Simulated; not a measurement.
# C4H6O3 at 8 levels of theory: results, times and hardware

C4H6O3 has 13 atoms, and is taken here with a charge of +1 and with spin multiplicity 2. A run at the CCSD(T)/def2-TZVPP level (301 basis functions) took 64 s, on one NVIDIA H100 GPU and 2 threads of an AMD EPYC 7R13 (Zen 3). Every run below took under five minutes.

Neighbour distances: C–O 1.19 to 1.38 Å, C–C 1.49 Å, C–H 1.09 Å. Single points, computed with an electronic-structure code. Settings: unrestricted. Hardware for each run: one NVIDIA H100 GPU and 2 threads of an AMD EPYC 7R13 (Zen 3).

| Method | Basis | Energy (hartree) | Correlation energy (hartree) | Wall time | Notes |
| --- | --- | --- | --- | --- | --- |
| PBE-D4 | def2-TZVPP (301 functions) | −381.10865 | – | 13 s |  |
| r²SCAN-D4 | def2-TZVPP (301 functions) | −381.33170 | – | 15 s |  |
| B3LYP-D4 | def2-TZVPP (301 functions) | −381.53411 | – | 7.0 s |  |
| PBE0-D4 | def2-TZVPP (301 functions) | −381.09561 | – | 8.5 s |  |
| ωB97M-V | def2-TZVPP (301 functions) | −381.37390 | – | 27 s |  |
| B2PLYP | def2-TZVPP (301 functions) | −381.21780 | – | 28 s | 7 frozen orbitals |
| MP2 | def2-QZVPP (579 functions) | −380.77658 | −1.36629 | 26 s | 7 frozen orbitals |
| CCSD(T) | def2-TZVPP (301 functions) | −380.77106 | −1.37809 | 64 s | 7 frozen orbitals |

No ratio to PBE-D4/def2-TZVPP is drawn for the higher levels, because of different settings or searches for a lower state.

The CCSD(T)/def2-TZVPP run was launched with `dft run in.yaml --threads 2 --pin off --events-out ev --progress --plain --max-ram 32768MiB --backend cuda --devices 0, --max-vram 18GiB`.

Each time is the wall time of a single run on a shared host, where other jobs can slow it. Other jobs may have used the GPU too. The program was a development build of December 2026, and later builds may differ in speed. Unless noted, its times include a search for a lower state from other starts. Results belong to these settings; their convergence is not shown here.
